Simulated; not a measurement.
# How long does r²SCAN take for C3H9SSb?

C3H9SSb (SMILES CCC[S][SbH2]) has 14 atoms, and is taken here as neutral and with spin multiplicity 1. A run at the r²SCAN-D4/def2-SVP level (131 basis functions) needed 3.3 s, on 2 threads of an Arm Neoverse V1. Every run below took under ten seconds.

Neighbour distances include: Sb–S 2.41 Å, C–S 1.82 Å, C–C 1.52 Å, Sb–H 1.69 to 1.71 Å. Single points, computed with an electronic-structure code. Hardware for each run: 2 threads of an Arm Neoverse V1.

| Method | Basis | Energy (hartree) | Wall time | Notes |
| --- | --- | --- | --- | --- |
| r²SCAN-D4 | def2-SVP (131 functions) | −757.95560 | 3.3 s | no search from other starts; core potential |
| HF | STO-3G (60 functions) | −6762.02322 | 0.58 s |  |

No cost ratio is given, since the runs differ in settings.

The r²SCAN-D4/def2-SVP run was launched with `dft run input.yaml --threads 2 --pin off --max-ram 4350MiB --events-out events.jsonl --progress --plain --runs-dir runs`.

Each time is the wall time of a single run on a host shared with other jobs, which makes it rough. The times of the program are those of a development build of December 2026. Unless noted, its times include a search for a lower state from other starts. The results hold for the settings shown, and need not be converged.
